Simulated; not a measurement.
# How long does B3LYP take for C3H11BSSi?

C3H11BSSi (SMILES CSB(C)C[SiH3]) has 17 atoms, and is taken here as neutral and with spin multiplicity 1. A geometry optimisation at the B3LYP-D4/6-31G level (84 basis functions) took 6.7 min, on 1 thread of an Intel Xeon at 2.5 GHz (Skylake/Cascade Lake).

Neighbour distances at the start include: C–S 1.87 Å, B–S 1.88 Å, Si–C 1.87 Å, B–C 1.57 to 1.70 Å. Geometry optimisations, computed with an electronic-structure code. Each one ran with 1 thread of an Intel Xeon at 2.5 GHz (Skylake/Cascade Lake).
- B3LYP-D4 (6-31G, 84 functions): 6.7 min; energy −833.46038 hartree, dipole 1.84 D
- PBE0 (STO-3G, 49 functions): 3.4 min; energy −823.64584 hartree, dipole 0.93 D

No cost ratio is given, since the runs differ in settings.

The B3LYP-D4/6-31G run was launched with `dft run input.yaml --threads 1 --pin off --max-ram 2048MiB --backend cpu --events-out ev --progress --plain --runs-dir out`.

Each time is the wall time of a single run on a host shared with other jobs, which makes it rough. The times of the program are those of a development build of December 2026. Unless noted, its times include a search for a lower state from other starts. The results hold for the settings shown, and need not be converged.
